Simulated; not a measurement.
# C3H8O4S at 2 levels of theory: results, times and hardware

C3H8O4S (SMILES COCOS(C)(=O)=O) has 16 atoms, and is taken here as neutral and with spin multiplicity 1. A run at the r²SCAN-D4/def2-SVP level (156 basis functions) finished in 2.4 s, on 4 threads of an Arm Neoverse V1.

Neighbour distances: S–O 1.43 to 1.62 Å, C–S 1.79 Å, C–O 1.37 to 1.42 Å, C–H 1.08 to 1.10 Å. Single points, run with an electronic-structure code. Each one ran with 4 threads of an Arm Neoverse V1.
- r²SCAN-D4 (def2-SVP, 156 functions; no search from other starts): 2.4 s; energy −817.45368 hartree
- HF (STO-3G, 52 functions): 0.24 s; energy −805.00449 hartree

No ratio is drawn from the two times, since the runs differ in settings.

The r²SCAN-D4/def2-SVP run was launched with `dft run input.yaml --threads 4 --pin off --max-ram 7830MiB --events-out events.jsonl --progress --plain --runs-dir runs`.

Times are wall-clock times, each measured once on a host shared with other jobs, which makes it rough. The program was a development build of December 2026, and later builds may differ in speed. Unless noted, its times include a search for a lower state from other starts. The results hold for the settings shown, and need not be converged.
